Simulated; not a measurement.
# What PBE and RPA@PBE cost for SnBr2

SnBr2 has 3 atoms, and is taken here as neutral and with spin multiplicity 3, which need not be its ground state. A run at the RPA@PBE/def2-TZVP level (146 basis functions) finished in 4.6 s, on 4 threads of an Arm Neoverse V2, building on an earlier run.

Neighbour distances: Sn–Br 2.51 Å. Single points, computed with an electronic-structure code. Settings: def2-TZVP (146 functions); unrestricted; no search from other starts; core potential; started from an earlier run. Each run used 4 threads of an Arm Neoverse V2.

| Method | Energy (hartree) | Correlation energy (hartree) | Wall time | Notes |
| --- | --- | --- | --- | --- |
| PBE-D4 | −5361.87643 | – | 2.3 s |  |
| B97M-V | −5361.71215 | – | 10 s |  |
| r²SCAN-D4 | −5362.69964 | – | 6.5 s |  |
| HF | −5358.24245 | – | 2.7 s |  |
| B3LYP-D4 | −5362.77876 | – | 4.3 s |  |
| PBE0-D4 | −5362.06023 | – | 4.5 s |  |
| ωB97M-V | −5362.30788 | – | 14 s |  |
| MP2 | −5359.05842 | −0.81597 | 3.4 s | 22 frozen orbitals |
| RPA@PBE | −5359.37902 | −1.19452 | 4.6 s | 22 frozen orbitals |

No ratio to PBE-D4 is drawn for the higher levels, because of a start from an earlier run.

The RPA@PBE run was launched with `dft run in.yaml --threads 4 --pin off --events-out ev --progress --plain --max-ram 3916MiB`.

Each time is the wall time of a single run on a host shared with other jobs, which makes it rough. The program was a development build of December 2026, and later builds may differ in speed. Results belong to these settings; their convergence is not shown here.
